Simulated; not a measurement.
The cost of calculations on Be2F5

Be2F5 has 7 atoms, and is taken here with a charge of −1 and with spin multiplicity 1. A run at the CCSD(T)/def2-SVPD level (139 basis functions) needed 31 s, on 4 threads of an Arm Neoverse V2, building on an earlier run. Every run below took under a minute.

Neighbour distances: Be–F 1.47 to 1.58 Å. Single points, computed with an electronic-structure code. Settings: no search from other starts. Each run used 4 threads of an Arm Neoverse V2.

Method      Basis                       Energy (hartree)  Correlation energy (hartree)  HOMO–LUMO gap (eV)  Wall time  Notes
PBE-D4      def2-TZVPD (244 functions)  −528.93880        –                             6.77                1.8 s      started from an earlier run
B97M-V      def2-TZVPD (244 functions)  −529.33266        –                             7.44                7.0 s      started from an earlier run
r²SCAN-D4   def2-TZVPD (244 functions)  −529.25254        –                             7.78                3.0 s      started from an earlier run
HF          6-31G (63 functions)        −526.90678        –                             19.83               0.20 s
HSE06-D4    def2-TZVPD (244 functions)  −528.91927        –                             8.66                2.5 s      started from an earlier run
PBE0-D4     def2-TZVPD (244 functions)  −528.94242        –                             9.36                2.5 s      started from an earlier run
r²SCANh-D4  def2-TZVPD (244 functions)  −529.22457        –                             8.69                3.5 s      started from an earlier run
MP2         def2-TZVPD (244 functions)  −528.65152        −1.43875                      –                   2.9 s      5 frozen orbitals; started from an earlier run
RPA@PBE     def2-TZVPD (244 functions)  −529.29240        −2.15184                      –                   5.5 s      5 frozen orbitals; started from an earlier run
CCSD(T)     def2-SVPD (139 functions)   −527.70098        −1.11113                      –                   31 s       5 frozen orbitals; started from an earlier run

No ratio to PBE-D4/def2-TZVPD is drawn for the higher levels, because of different settings or a start from an earlier run.

The CCSD(T)/def2-SVPD run was launched with:
    dft run in.yaml --threads 4 --pin off --events-out ev --progress --plain --max-ram 3916MiB

Each time is the wall time of a single run on a shared host, where other jobs can slow it. The program was a development build of December 2026, and later builds may differ in speed. The results hold for the settings shown, and need not be converged.
